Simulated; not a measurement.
# How long does CCSD(T) take for ZnAlSiH3O?

ZnAlSiH3O has 7 atoms, and is taken here as neutral and with spin multiplicity 1. A run at the CCSD(T)/def2-TZVPP level (221 basis functions) took 55 s, on 2 threads of an Intel Xeon 6975P-C (Granite Rapids).

Neighbour distances include: Zn–Si 2.38 Å, Zn–Al 2.66 Å, Zn–O 1.88 Å, Al–Si 2.51 Å. Single points, computed with an electronic-structure code. Hardware for each run: 2 threads of an Intel Xeon 6975P-C (Granite Rapids).

| Method | Basis | Energy (hartree) | Correlation energy (hartree) | HOMO–LUMO gap (eV) | Dipole (D) | Wall time | Notes |
| --- | --- | --- | --- | --- | --- | --- | --- |
| LDA | def2-TZVPP (221 functions) | −2382.77470 | – | 2.56 | – | 1.8 s |  |
| BLYP-D4 | def2-TZVPP (221 functions) | −2388.51190 | – | 2.50 | – | 2.9 s |  |
| B97M-V | def2-TZVPP (221 functions) | −2387.91275 | – | 2.67 | – | 8.5 s |  |
| r²SCAN-D4 | def2-TZVPP (221 functions) | −2388.31972 | – | 2.90 | 1.41 | 7.0 s | also forces |
| BHLYP-D4 | def2-TZVPP (221 functions) | −2388.34498 | – | 5.50 | – | 5.5 s |  |
| HSE06-D4 | def2-TZVPP (221 functions) | −2387.83960 | – | 3.36 | – | 6.0 s |  |
| PBE0-D4 | def2-TZVPP (221 functions) | −2387.85730 | – | 4.10 | – | 5.5 s |  |
| PBE-QIDH | def2-TZVPP (221 functions) | −2387.41764 | – | – | – | 10 s | 20 frozen orbitals |
| MP2 | def2-QZVPP (387 functions) | −2386.39904 | −1.01381 | – | – | 27 s | 20 frozen orbitals |
| RPA@PBE | def2-TZVPP (221 functions) | −2386.61911 | −1.38313 | – | – | 7.0 s | 20 frozen orbitals |
| CCSD(T) | def2-TZVPP (221 functions) | −2386.28180 | −0.95784 | – | – | 55 s | 20 frozen orbitals |

With matching settings and hardware, PBE-QIDH/def2-TZVPP took about 5.5 times as long as LDA/def2-TZVPP, RPA@PBE/def2-TZVPP about 3.9 times and CCSD(T)/def2-TZVPP about 30 times. No ratio to LDA/def2-TZVPP is drawn for r²SCAN-D4/def2-TZVPP or MP2/def2-QZVPP, since the runs differ in settings.

The CCSD(T)/def2-TZVPP run was launched with `dft run in.yaml --threads 2 --pin off --events-out ev --progress --plain --max-ram 4352MiB`.

Times are wall-clock times, each measured once on a host shared with other jobs, which makes it rough. The times of the program are those of a development build of December 2026. Unless noted, its times include a search for a lower state from other starts. Results belong to these settings; their convergence is not shown here.
